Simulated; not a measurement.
# CH4F2O2SW at 2 levels of theory: results, times and hardware

CH4F2O2SW has 11 atoms, and is taken here with a charge of −1 and with spin multiplicity 2. A run at the PBE0/def2-SVPD level (206 basis functions) took 17 s, on 2 threads of an Arm Neoverse V2.

Neighbour distances include: W–S 2.12 Å, W–F 1.87 to 1.88 Å, W–O 1.84 to 1.90 Å, C–O 1.39 Å. Single point, run with an electronic-structure code. Settings: def2-SVPD (206 functions); unrestricted; no search from other starts; core potential. PBE0 took 17 s on 2 threads of an Arm Neoverse V2. Result: energy −855.25761 hartree.

Another geometry was used too. Neighbour distances include: W–S 2.10 Å, W–F 1.82 to 1.93 Å, W–O 1.85 to 1.89 Å, C–O 1.40 Å. The geometry need not be a minimum. Single point with forces, run with an electronic-structure code. Settings: def2-mTZVPP (198 functions); unrestricted; core potential. B97 took 24 s on 4 threads of an Arm Neoverse V1. Result: energy −856.15607 hartree.

The PBE0/def2-SVPD run was launched with `dft run input.yaml --threads 2 --pin off --max-ram 6090MiB --events-out events.jsonl --progress --plain --runs-dir runs`.

Each time is the wall time of a single run on a host shared with other jobs, which makes it rough. The times of the program are those of a development build of December 2026. Unless noted, its times include a search for a lower state from other starts. The results hold for the settings shown, and need not be converged.
